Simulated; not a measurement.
Timings for C3H12O4SiSn: PBE, CCSD(T) and more

C3H12O4SiSn has 21 atoms, and is taken here as neutral and with spin multiplicity 1. A run at the CCSD(T)/def2-TZVPP level needed 31 s, on one NVIDIA H100 GPU and 4 threads of an AMD EPYC 7R13 (Zen 3). Every run below took under a minute.

Neighbour distances include: Sn–O 1.96 to 1.97 Å, Si–O 1.66 Å, C–O 1.41 Å, Si–H 1.49 to 1.50 Å. Single points, run with an electronic-structure code. Settings: def2-TZVPP; core potential. Each one ran with one NVIDIA H100 GPU and 4 threads of an AMD EPYC 7R13 (Zen 3).

Method     Energy (hartree)  Dipole (D)  Wall time  Notes
PBE-D4     −925.85376        1.38        3.0 s      also forces
r²SCAN-D4  −926.31977        1.40        2.7 s      also forces
B3LYP-D4   −926.61461        1.42        2.8 s      also forces
PBE0-D4    −925.90310        1.40        2.4 s      also forces
ωB97M-V    −926.25068        1.40        3.7 s      also forces
B2PLYP     −925.84870        –           3.2 s
MP2        −924.50547        –           2.2 s
CCSD(T)    −924.62790        –           31 s

No ratio to PBE-D4 is drawn for the higher levels, because of different settings or a GPU on a shared host.

Each time is the wall time of a single run on a shared host, where other jobs can slow it. Other jobs may have used the GPU too. The program was a development build of December 2026, and later builds may differ in speed. Unless noted, its times include a search for a lower state from other starts. Results belong to these settings; their convergence is not shown here.
